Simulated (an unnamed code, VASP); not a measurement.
# What PBEsol and HSE06 cost for Cs8Sn6Ge2I24

The system is a supercell of composition Cs8Sn6Ge2I24. A run at the HSE06 level (40 atoms, 1×1×1 shifted k mesh) took 18 min in VASP, with 4 MPI ranks on an Intel Xeon Platinum 8375C (Ice Lake).

Cell: 40 atoms, edges of 12.314 Å, angles of 90°, 46.69 Å³ per atom. Single points with forces and stress, run with VASP 6.6.1. Settings: plane waves to 410 eV with PAW (Cs_sv, Ge_d, I, Sn_d); a 1×1×1 shifted k mesh; no spin polarisation; symmetry off.

| Method | Gap (eV) | Pressure (GPa) | Largest force (eV/Å) | Wall time | Hardware | Notes |
| --- | --- | --- | --- | --- | --- | --- |
| PBEsol | 2.14 | −0.9 | 0.027 | 10 min | 1 MPI rank, Intel Xeon Platinum 8259CL (Cascade Lake) |  |
| HSE06 | 2.77 | −0.1 | 0.071 | 18 min | 4 MPI ranks, Intel Xeon Platinum 8375C (Ice Lake) | PRECFOCK = Fast; also fields on a grid |

No cost ratio is given, since the runs differ in hardware and settings. The gap is 0.63 eV wider with HSE06 than with PBEsol. The time of HSE06 includes a first step with PBE, which took 3.1 min.

The cell is the same as above. Single point with forces, populations and analysis of states, computed with the unnamed code. Settings: plane waves to 420 eV with PAW; a 1×1×1 shifted k mesh; no spin polarisation; symmetry off. HSE06 result: gap 2.76 eV, largest force 0.068 eV/Å.

Each step of the HSE06 (VASP) run was launched with `mpirun -np 4 vasp_std > vasp.out`.

Each time is the wall time of a single run on a host shared with other jobs, which makes it rough. The unnamed code was a development build of December 2026. Gaps lie between the cell's highest filled and lowest empty level on the k mesh. The results hold for the settings shown, and need not be converged.
